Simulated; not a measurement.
C2H4Se at 6 levels of theory: results, times and hardware

C2H4Se (SMILES C1C[Se]1) has 7 atoms, and is taken here as neutral and with spin multiplicity 1. A run at the CCSD(T)/def2-TZVPP level (166 basis functions) needed 17 s, on 2 threads of an Arm Neoverse V1. Every run below took under a minute.

Neighbour distances: C–Se 1.96 Å, C–C 1.47 Å, C–H 1.08 Å. Single points, computed with an electronic-structure code. Settings: def2-TZVPP (166 functions). Each one ran with 2 threads of an Arm Neoverse V1.

Method     Energy (hartree)  Correlation energy (hartree)  HOMO–LUMO gap (eV)  Wall time  Notes
PBE-D4     −2479.71446       –                             –                   1.7 s
r²SCAN-D4  −2480.11819       –                             –                   4.0 s
B3LYP-D4   −2480.22409       –                             –                   2.7 s
PBE0-D4    −2479.80155       –                             5.99                2.5 s
ωB97M-V    −2479.99894       –                             –                   7.5 s
CCSD(T)    −2478.56964       −0.66069                      –                   17 s       11 frozen orbitals

On like hardware and at like settings, r²SCAN-D4 took about 2.3 times as long as PBE-D4, ωB97M-V about 4.4 times and CCSD(T) about 10 times.

The CCSD(T) run was launched with:
    dft run in.yaml --threads 2 --pin off --events-out ev --progress --plain --max-ram 4352MiB

Each time is the wall time of a single run on a host shared with other jobs, which makes it rough. The times of the program are those of a development build of December 2026. Unless noted, its times include a search for a lower state from other starts. The results hold for the settings shown, and need not be converged.
